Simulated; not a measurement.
# The cost of calculations on CH2FGaGe

CH2FGaGe (SMILES [CH2]=[Ge-][Ga+][F]) has 6 atoms, and is taken here as neutral and with spin multiplicity 3, which need not be its ground state. A run at the r²SCAN-D4/def2-SVP level (102 basis functions) finished in 2.6 s, on 2 threads of an Intel Xeon 6975P-C (Granite Rapids). Every run below took under ten seconds.

Neighbour distances: Ga–Ge 2.81 Å, Ga–F 1.88 Å, Ge–C 1.97 Å, C–H 1.09 Å. Single points, computed with an electronic-structure code. Settings: unrestricted. Hardware for each run: 2 threads of an Intel Xeon 6975P-C (Granite Rapids).

| Method | Basis | Energy (hartree) | Wall time | Notes |
| --- | --- | --- | --- | --- |
| r²SCAN-D4 | def2-SVP (102 functions) | −4140.26716 | 2.6 s | no search from other starts |
| HF | STO-3G (48 functions) | −4089.22655 | 8.1 s |  |

No ratio is drawn from the two times, since the runs differ in settings. ⟨S²⟩ of the unrestricted determinant reaches 2.42, against 2.00 for a pure spin state.

The r²SCAN-D4/def2-SVP run was launched with `dft run input.yaml --threads 2 --pin off --max-ram 4350MiB --events-out events.jsonl --progress --plain --runs-dir runs`.

Each time is the wall time of a single run on a shared host, where other jobs can slow it. The program was a development build of December 2026, and later builds may differ in speed. Unless noted, its times include a search for a lower state from other starts. Results belong to these settings; their convergence is not shown here.
